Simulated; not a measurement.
C5H8BCl at 3 levels of theory: results, times and hardware

C5H8BCl (SMILES C#CB(Cl)CCC) has 15 atoms, and is taken here as neutral and with spin multiplicity 1. A run at the CCSD(T)/def2-SVP level (142 basis functions) took 25 s, on 4 threads of an Arm Neoverse V1. Every run below took under a minute.

Neighbour distances: B–Cl 1.77 Å, C–C 1.22 to 1.54 Å, B–C 1.52 to 1.57 Å, C–H 1.07 to 1.11 Å. Single points, run with an electronic-structure code. Hardware for each run: 4 threads of an Arm Neoverse V1.

Method   Basis                       Energy (hartree)  Correlation energy (hartree)  Wall time  Notes
MP2      def2-TZVPP (340 functions)  −679.38109        −1.10858                      9.0 s      11 frozen orbitals
CCSD(T)  def2-SVP (142 functions)    −678.87384        −0.99474                      25 s       11 frozen orbitals

No cost ratio is given, since the runs differ in settings.

Another geometry was used too. Neighbour distances: B–Cl 1.72 Å, C–C 1.21 to 1.53 Å, B–C 1.51 to 1.59 Å, C–H 1.05 to 1.10 Å. Single point, run with an electronic-structure code. Settings: def2-SVP (142 functions); no search from other starts. r²SCAN-D4 took 1.9 s on 4 threads of an Arm Neoverse V1. Result: energy −679.91323 hartree.

The CCSD(T)/def2-SVP run was launched with:
    dft run input.yaml --threads 4 --pin off --max-ram 7830MiB --events-out events.jsonl --progress --plain --runs-dir runs

Each time is the wall time of a single run on a host shared with other jobs, which makes it rough. The program was a development build of December 2026, and later builds may differ in speed. Unless noted, its times include a search for a lower state from other starts. Results belong to these settings; their convergence is not shown here.
